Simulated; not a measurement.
# C2H7N3O at 11 levels of theory: results, times and hardware

C2H7N3O (SMILES NC1OC1(N)N) has 13 atoms, and is taken here as neutral and with spin multiplicity 1. A run at the CCSD(T)/def2-TZVPP level (284 basis functions) needed 7.5 min, on 4 threads of an Arm Neoverse V1.

Neighbour distances include: C–O 1.42 to 1.45 Å, C–N 1.40 to 1.43 Å, C–C 1.46 Å, N–H 1.01 Å. Single points, run with an electronic-structure code. Each run used 4 threads of an Arm Neoverse V1.

| Method | Basis | Energy (hartree) | Correlation energy (hartree) | HOMO–LUMO gap (eV) | Dipole (D) | Wall time | Notes |
| --- | --- | --- | --- | --- | --- | --- | --- |
| LDA | def2-TZVPP (284 functions) | −317.41724 | – | 5.42 | – | 1.6 s |  |
| BLYP-D4 | def2-TZVPP (284 functions) | −319.92210 | – | 5.24 | – | 2.8 s |  |
| B97M-V | def2-TZVPP (284 functions) | −319.95628 | – | 5.99 | – | 10 s |  |
| r²SCAN-D4 | def2-TZVPP (284 functions) | −319.83498 | – | 6.43 | 0.51 | 6.0 s | also forces |
| HSE06-D4 | def2-TZVPP (284 functions) | −319.63854 | – | 6.81 | – | 4.0 s |  |
| PBE0-D4 | def2-TZVPP (284 functions) | −319.65531 | – | 7.58 | – | 3.7 s |  |
| r²SCANh-D4 | def2-TZVPP (284 functions) | −319.81731 | – | 7.18 | – | 6.5 s |  |
| B2PLYP | def2-TZVPP (284 functions) | −319.75603 | – | – | – | 8.0 s | 6 frozen orbitals |
| MP2 | def2-QZVPP (552 functions) | −319.41415 | −1.28803 | – | – | 38 s | 6 frozen orbitals |
| RPA@PBE | def2-TZVPP (284 functions) | −319.92373 | −1.87645 | – | – | 8.0 s | 6 frozen orbitals |
| CCSD(T) | def2-TZVPP (284 functions) | −319.39081 | −1.27968 | – | – | 7.5 min | 6 frozen orbitals |

With matching settings and hardware, B2PLYP/def2-TZVPP took about 5.0 times as long as LDA/def2-TZVPP, RPA@PBE/def2-TZVPP about 5.0 times and CCSD(T)/def2-TZVPP about 280 times. No ratio to LDA/def2-TZVPP is drawn for r²SCAN-D4/def2-TZVPP or MP2/def2-QZVPP, since the runs differ in settings.

The CCSD(T)/def2-TZVPP run was launched with `dft run in.yaml --threads 4 --pin off --events-out ev --progress --plain --max-ram 10444MiB`.

Times are wall-clock times, each measured once on a host shared with other jobs, which makes it rough. The program was a development build of December 2026, and later builds may differ in speed. Unless noted, its times include a search for a lower state from other starts. The results hold for the settings shown, and need not be converged.
